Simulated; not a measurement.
# The cost of calculations on MgNO2Br

MgNO2Br has 5 atoms, and is taken here as neutral and with spin multiplicity 1. A run at the CCSD(T)/def2-SVP level (92 basis functions) finished in 7.2 s, on 2 threads of an Arm Neoverse V2. Every run below took under ten seconds.

Neighbour distances: Mg–Br 2.33 Å, Mg–O 2.06 Å, Mg–N 2.47 Å, N–O 1.27 Å. Single points, computed with an electronic-structure code. Each run used 2 threads of an Arm Neoverse V2.

| Method | Basis | Energy (hartree) | Correlation energy (hartree) | HOMO–LUMO gap (eV) | Dipole (D) | Wall time | Notes |
| --- | --- | --- | --- | --- | --- | --- | --- |
| PBE0 | def2-TZVPD (209 functions) | −2978.96141 | – | 5.62 | 0.66 | 6.9 s | also forces |
| MP2 | def2-TZVPP (173 functions) | −2977.46601 | −1.13012 | – | – | 2.9 s | 13 frozen orbitals |
| CCSD(T) | def2-SVP (92 functions) | −2976.51941 | −0.82597 | – | – | 7.2 s | 13 frozen orbitals |

No ratio to PBE0/def2-TZVPD is drawn for MP2/def2-TZVPP or CCSD(T)/def2-SVP, since the runs differ in settings.

Another geometry was used too. Neighbour distances: Mg–Br 2.33 Å, Mg–O 1.94 Å, Mg–N 2.27 Å, N–O 1.23 Å. Single point, computed with an electronic-structure code. Settings: def2-SVP (92 functions); no search from other starts. r²SCAN-D4 took 1.5 s on 2 threads of an Arm Neoverse V2. Result: energy −2978.81055 hartree.

The CCSD(T)/def2-SVP run was launched with `dft run input.yaml --threads 2 --pin off --max-ram 4350MiB --events-out events.jsonl --progress --plain --runs-dir runs`.

Each time is the wall time of a single run on a host shared with other jobs, which makes it rough. The times of the program are those of a development build of December 2026. Unless noted, its times include a search for a lower state from other starts. The results hold for the settings shown, and need not be converged.
